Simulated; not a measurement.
What PBE and r²SCAN cost for PtGa

The system is a crystal of composition PtGa. A run at the r²SCAN level (8 atoms, 6×8×6 k mesh) took 2.6 min, on 1 thread of an Intel Xeon at 2.5 GHz (Skylake/Cascade Lake).

Cell: 8 atoms, space group Pnma, edges of 5.522, 3.817 and 6.582 Å, angles of 90°, 17.34 Å³ per atom. Single points with forces and stress, computed with an electronic-structure code. Settings: a 6×8×6 k mesh; no spin polarisation. Each run used 1 thread of an Intel Xeon at 2.5 GHz (Skylake/Cascade Lake).

Method  Basis        Gap (eV)  Pressure (GPa)  Largest force (eV/Å)  Wall time  Notes
PBE     PAW, 420 eV  none      0.0             0.001                 7.3 min    also bands on a path, DOS, Bader charges, populations and fields on a grid
r²SCAN  PAW, 500 eV  none      −4.6            0.060                 2.6 min

No ratio is drawn from the two times, since the runs differ in settings.

The r²SCAN run was launched with:
    dft run input.yaml --threads 1 --pin off --max-ram 2560MiB --backend cpu --events-out ev --progress --plain --runs-dir out

Each time is the wall time of a single run on a shared host, where other jobs can slow it. The times of the program are those of a development build of December 2026. The results hold for the settings shown, and need not be converged.
